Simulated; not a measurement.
C4H9I at 2 levels of theory: results, times and hardware

C4H9I (SMILES C.C#CC.I) has 14 atoms, and is taken here as neutral and with spin multiplicity 1. A run at the r²SCAN-D4/def2-SVP level (127 basis functions) finished in 2.6 s, on 2 threads of an Arm Neoverse V1.

Neighbour distances: C–C 1.20 to 1.44 Å, I–H 1.58 Å, C–H 1.05 to 1.09 Å. No bond of normal length joins C3H4, CH4 and HI, which come within 2.37 Å. Single points, run with an electronic-structure code. Hardware for each run: 2 threads of an Arm Neoverse V1.

Method     Basis                     Energy (hartree)  Wall time  Notes
r²SCAN-D4  def2-SVP (127 functions)  −455.35417        2.6 s      no search from other starts; core potential
HF         STO-3G (56 functions)     −7005.42447       0.44 s

No ratio is drawn from the two times, since the runs differ in settings.

The r²SCAN-D4/def2-SVP run was launched with:
    dft run input.yaml --threads 2 --pin off --max-ram 4350MiB --events-out events.jsonl --progress --plain --runs-dir runs

Times are wall-clock times, each measured once on a shared host, where other jobs can slow it. The times of the program are those of a development build of December 2026. Unless noted, its times include a search for a lower state from other starts. The results hold for the settings shown, and need not be converged.
